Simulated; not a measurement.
# How long does B3LYP take for CH6BCl2N?

CH6BCl2N has 11 atoms, and is taken here as neutral and with spin multiplicity 1. A geometry optimisation at the B3LYP-D4/def2-mTZVP level (119 basis functions) finished in 28 s, on 4 threads of an Arm Neoverse V1.

Neighbour distances at the start include: B–Cl 1.75 Å, C–N 1.45 Å, N–H 1.02 to 1.04 Å, C–H 1.10 to 1.11 Å. No bond of normal length joins BHCl2 and CH5N, which come within 1.87 Å. Geometry optimisation, run with an electronic-structure code. Settings: def2-SVP (108 functions). PBE0-D4 took 34 s on 4 threads of an Arm Neoverse V2. Result: energy −1041.01080 hartree, dipole 6.46 D.

Neighbour distances at the start include: B–Cl 1.75 to 1.83 Å, C–N 1.46 Å, N–H 1.02 to 1.04 Å, C–H 1.09 to 1.10 Å. No bond of normal length joins BHCl2 and CH5N, which come within 2.58 Å. Geometry optimisation, computed with an electronic-structure code. Settings: def2-mTZVP (119 functions). B3LYP-D4 took 28 s on 4 threads of an Arm Neoverse V1. Result: energy −1041.93063 hartree, dipole 6.74 D.

The B3LYP-D4/def2-mTZVP run was launched with `dft run input.yaml --threads 4 --pin off --max-ram 5120MiB --backend cpu --events-out ev --progress --plain --runs-dir out`.

Each time is the wall time of a single run on a host shared with other jobs, which makes it rough. The times of the program are those of a development build of December 2026. Unless noted, its times include a search for a lower state from other starts. Results belong to these settings; their convergence is not shown here.
